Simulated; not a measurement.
# C3H11BSe at 3 levels of theory: results, times and hardware

C3H11BSe (SMILES [BH3-][Se+](C)CC) has 16 atoms, and is taken here as neutral and with spin multiplicity 1. A run at the CCSD(T)/def2-SVP level (143 basis functions) took 43 s, on 2 threads of an Arm Neoverse V2.

Neighbour distances include: C–Se 1.93 to 1.95 Å, B–Se 2.07 Å, C–C 1.51 Å, C–H 1.10 Å. Single points, computed with an electronic-structure code. Each run used 2 threads of an Arm Neoverse V2.

| Method | Basis | Energy (hartree) | Correlation energy (hartree) | Wall time | Notes |
| --- | --- | --- | --- | --- | --- |
| MP2 | def2-TZVPP (326 functions) | −2545.51605 | −0.95654 | 12 s | 13 frozen orbitals |
| CCSD(T) | def2-SVP (143 functions) | −2544.98624 | −0.88520 | 43 s | 13 frozen orbitals |

No cost ratio is given, since the runs differ in settings.

Another geometry was used too. Neighbour distances include: C–Se 1.95 to 1.97 Å, B–Se 2.09 Å, C–C 1.52 Å, C–H 1.09 Å. Single point, computed with an electronic-structure code. Settings: def2-SVP (143 functions); no search from other starts. r²SCAN-D4 took 3.3 s on 2 threads of an Arm Neoverse V2. Result: energy −2546.81958 hartree, HOMO–LUMO gap 6.09 eV.

The CCSD(T)/def2-SVP run was launched with `dft run input.yaml --threads 2 --pin off --max-ram 6090MiB --events-out events.jsonl --progress --plain --runs-dir runs`.

Times are wall-clock times, each measured once on a shared host, where other jobs can slow it. The times of the program are those of a development build of December 2026. Unless noted, its times include a search for a lower state from other starts. The results hold for the settings shown, and need not be converged.
